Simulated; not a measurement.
# CeSe2: results and run times by method

The system is a crystal of composition CeSe2. A run at the HSE06 level (3 atoms, 6×6×4 k mesh) took 1.9 min, on 2 threads of an Arm Neoverse V1. Every run below took under five minutes.

Cell: 3 atoms, space group P-3m1, edges of 4.291, 4.291 and 6.711 Å, angles of 90°, 90° and 120°, 35.67 Å³ per atom. Single points with forces, stress, populations and fields on a grid, computed with an electronic-structure code. Settings: no spin polarisation. Hardware for each run: 2 threads of an Arm Neoverse V1.

| Method | Basis | k mesh | Gap (eV) | Pressure (GPa) | Largest force (eV/Å) | Wall time | Notes |
| --- | --- | --- | --- | --- | --- | --- | --- |
| PBE | PAW, 420 eV | 10×10×6 | 0.96 | 0.0 | 0.000 | 47 s | also bands on a path, DOS and Bader charges |
| r²SCAN | PAW, 500 eV | 10×10×6 | 1.14 | −0.6 | 0.027 | 39 s |  |
| HSE06 | PAW, 420 eV | 6×6×4 | 1.91 | −1.7 | 0.251 | 1.9 min |  |

No ratio to PBE is drawn for r²SCAN or HSE06, since the runs differ in settings.

The HSE06 run was launched with `dft run input.yaml --threads 2 --pin off --max-ram 2662MiB --backend cpu --events-out ev --progress --plain --runs-dir out`.

Each time is the wall time of a single run on a host shared with other jobs, which makes it rough. The program was a development build of December 2026, and later builds may differ in speed. Gaps are read on the k mesh, which can miss the band edges. The results hold for the settings shown, and need not be converged.
